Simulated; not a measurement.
# The cost of calculations on Ta7GaO19

The system is a supercell of composition Ta7GaO19 with a charge of +1 per cell. A run at the HSE06 level (27 atoms, 1×1×1 shifted k mesh) needed 2.7 min, on 8 threads of an Arm Neoverse V1, building on an earlier run. Every run below took under five minutes.

Cell: 27 atoms, edges of 12.505, 6.727 and 13.272 Å, angles of 68.6°, 30.1° and 81.3°, 18.07 Å³ per atom. Single points with forces, run with an electronic-structure code. Settings: a 1×1×1 shifted k mesh; spin-polarised; total moment held.
- PBEsol (plane waves to 550 eV with PAW (an earlier set)): 12 s on 8 threads of an Arm Neoverse V1; gap 0.48 eV, largest force 0.036 eV/Å, net moment 1.00 μB
- r²SCAN (plane waves to 500 eV with PAW (an earlier set)): 21 s on 8 threads of an Arm Neoverse V1; gap 0.61 eV, largest force 0.192 eV/Å, net moment 1.00 μB
- HSE06 (plane waves to 420 eV with PAW (an earlier set); started from an earlier run; also populations, field gradients and analysis of states): 2.7 min on 8 threads of an Arm Neoverse V1; gap 1.20 eV, largest force 0.854 eV/Å, net moment 1.00 μB
- HSE06 (plane waves to 420 eV with PAW (an earlier set); started from an earlier run; also populations, field gradients and analysis of states): 39 s on one NVIDIA H100 GPU and 2 threads of an AMD EPYC 7R13 (Zen 3); gap 1.20 eV, largest force 0.854 eV/Å, net moment 1.00 μB

No ratio to PBEsol is drawn for r²SCAN, HSE06 (CPU) or HSE06 (GPU), since the runs differ in hardware or settings. At one k point in this cell, the results of HSE06 (CPU) and HSE06 (GPU) may be off.

The HSE06 (CPU) run was launched with `dft run input.yaml --threads 8 --pin off --max-ram 19783MiB --backend cpu --events-out ev --progress --plain --runs-dir out`.

Each time is the wall time of a single run on a host shared with other jobs, which makes it rough. Other jobs may have used the GPU too. The program was a development build of December 2026, and later builds may differ in speed. With spin, its times can include a search for a lower state. Gaps lie between the cell's highest filled and lowest empty level on the k mesh. The 1×1×1 mesh is coarse, and a denser one would cost more. Results belong to these settings; their convergence is not shown here.
